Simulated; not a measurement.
# The cost of calculations on CH7NSSi2

CH7NSSi2 (SMILES [SiH3][SiH]1NCS1) has 12 atoms, and is taken here as neutral and with spin multiplicity 1. A run at the CCSD(T)/def2-TZVPP level (286 basis functions) finished in 3.8 min, on 4 threads of an Arm Neoverse V1. Every run below took under five minutes.

Neighbour distances include: Si–S 2.14 Å, Si–Si 2.35 Å, C–S 1.85 Å, Si–N 1.72 Å. Single points, run with an electronic-structure code. Each one ran with 4 threads of an Arm Neoverse V1.

| Method | Basis | Energy (hartree) | Correlation energy (hartree) | HOMO–LUMO gap (eV) | Dipole (D) | Wall time | Notes |
| --- | --- | --- | --- | --- | --- | --- | --- |
| PBE-D4 | def2-TZVPP (286 functions) | −1073.75124 | – | 3.71 | 2.04 | 3.5 s | also forces |
| r²SCAN-D4 | def2-TZVPP (286 functions) | −1074.20136 | – | 4.19 | 2.12 | 7.0 s | also forces |
| B3LYP-D4 | def2-TZVPP (286 functions) | −1074.41535 | – | 5.36 | 2.03 | 7.0 s | also forces |
| PBE0-D4 | def2-TZVPP (286 functions) | −1073.85136 | – | 5.72 | – | 4.7 s |  |
| ωB97X-V | def2-TZVPP (286 functions) | −1074.15709 | – | 10.04 | – | 11 s |  |
| B2PLYP | def2-TZVPP (286 functions) | −1073.88068 | – | – | – | 8.5 s | 17 frozen orbitals |
| MP2 | def2-QZVPP (534 functions) | −1072.76639 | −0.85334 | – | – | 31 s | 17 frozen orbitals |
| CCSD(T) | def2-TZVPP (286 functions) | −1072.77138 | −0.89199 | – | – | 3.8 min | 17 frozen orbitals |

At the same numerical settings on the same kind of machine, r²SCAN-D4/def2-TZVPP took about 2.0 times as long as PBE-D4/def2-TZVPP, and B3LYP-D4/def2-TZVPP about 2.0 times. No ratio to PBE-D4/def2-TZVPP is drawn for the other higher levels, since the runs differ in settings.

The CCSD(T)/def2-TZVPP run was launched with `dft run in.yaml --threads 4 --pin off --events-out ev --progress --plain --max-ram 10444MiB`.

Times are wall-clock times, each measured once on a shared host, where other jobs can slow it. The program was a development build of December 2026, and later builds may differ in speed. Unless noted, its times include a search for a lower state from other starts. Results belong to these settings; their convergence is not shown here.
